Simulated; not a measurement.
# The cost of calculations on CH2BSSi

CH2BSSi (SMILES B=C=[Si]=[SH+]) has 6 atoms, and is taken here with a charge of +1 and with spin multiplicity 1. A run at the r²SCAN-D4/def2-SVP level (74 basis functions) finished in 1.6 s, on 1 thread of an Arm Neoverse V2. Every run below took under ten seconds.

Neighbour distances include: Si–S 2.07 Å, Si–C 1.73 Å, B–C 1.37 Å, S–H 1.35 Å. Single points, computed with an electronic-structure code. Each run used 1 thread of an Arm Neoverse V2.

| Method | Basis | Energy (hartree) | Wall time | Notes |
| --- | --- | --- | --- | --- |
| r²SCAN-D4 | def2-SVP (74 functions) | −751.08847 | 1.6 s | no search from other starts |
| HF | STO-3G (30 functions) | −741.36791 | 0.12 s |  |

No cost ratio is given, since the runs differ in settings.

The r²SCAN-D4/def2-SVP run was launched with `dft run input.yaml --threads 1 --pin off --max-ram 2610MiB --events-out events.jsonl --progress --plain --runs-dir runs`.

Times are wall-clock times, each measured once on a host shared with other jobs, which makes it rough. The program was a development build of December 2026, and later builds may differ in speed. Unless noted, its times include a search for a lower state from other starts. Results belong to these settings; their convergence is not shown here.
